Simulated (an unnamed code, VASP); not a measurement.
# Ti2P2Te: results and run times by method

The system is a crystal of composition Ti2P2Te. A run at the r²SCAN level (5 atoms, 12×12×12 k mesh) took 2.7 h in VASP, with 1 MPI rank on an Intel Xeon.

Starting cell: 5 atoms, space group Immm, edges of 8.277 Å, angles of 156°, 155.6° and 34.5°, 19.04 Å³ per atom. Relaxation of cell and atoms, computed with the unnamed code. Settings: plane waves to 420 eV with PAW; a 12×12×12 k mesh; no spin polarisation; PBE. Result: relaxed volume 19.10 Å³/atom, no gap.

Another cell: 5 atoms, space group Immm, edges of 8.309 Å, angles of 156.1°, 155.7° and 34.3°, 19.10 Å³ per atom. Single point with forces and stress, computed with VASP 6.6.1. Settings: plane waves to 550 eV with PAW (P, Te, Ti_sv); a 12×12×12 k mesh; no spin polarisation. r²SCAN took 2.7 h with 1 MPI rank on an Intel Xeon. Result: no gap, pressure −0.1 GPa, largest force 0.186 eV/Å.

The time of r²SCAN includes a first step with PBE, which took 42 min.

Each step of the r²SCAN run was launched with `mpirun -np 1 vasp_std > vasp.out`.

Times are wall-clock times, each measured once on a shared host, where other jobs can slow it. The results hold for the settings shown, and need not be converged.
